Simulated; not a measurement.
# BH4OBr: results and run times by method

BH4OBr has 7 atoms, and is taken here as neutral and with spin multiplicity 1. A geometry optimisation at the B3LYP-D4/def2-SVP level (80 basis functions) finished in 51 s, on 1 thread of an Arm Neoverse N1. Every run below took under a minute.

Neighbour distances at the start: B–Br 2.01 Å, O–H 0.97 to 0.99 Å, B–H 1.20 Å. No bond of normal length joins BH2Br and H2O, which come within 2.60 Å. Geometry optimisation, computed with an electronic-structure code. Settings: def2-SVP (80 functions). B3LYP-D4 took 51 s on 1 thread of an Arm Neoverse N1. Result: energy −2676.31169 hartree, dipole 4.55 D.

Neighbour distances at the start: B–Br 2.01 Å, O–H 0.98 to 0.99 Å, B–H 1.21 Å. No bond of normal length joins BH2Br and H2O, which come within 2.59 Å. Geometry optimisation, run with an electronic-structure code. Settings: def2-SVP (80 functions). PBE took 45 s on 1 thread of an Arm Neoverse N1. Result: energy −2675.75435 hartree, dipole 4.34 D.

The B3LYP-D4 run was launched with `dft run input.yaml --threads 1 --pin off --max-ram 2048MiB --backend cpu --events-out ev --progress --plain --runs-dir out`.

Times are wall-clock times, each measured once on a shared host, where other jobs can slow it. The program was a development build of December 2026, and later builds may differ in speed. Unless noted, its times include a search for a lower state from other starts. Results belong to these settings; their convergence is not shown here.
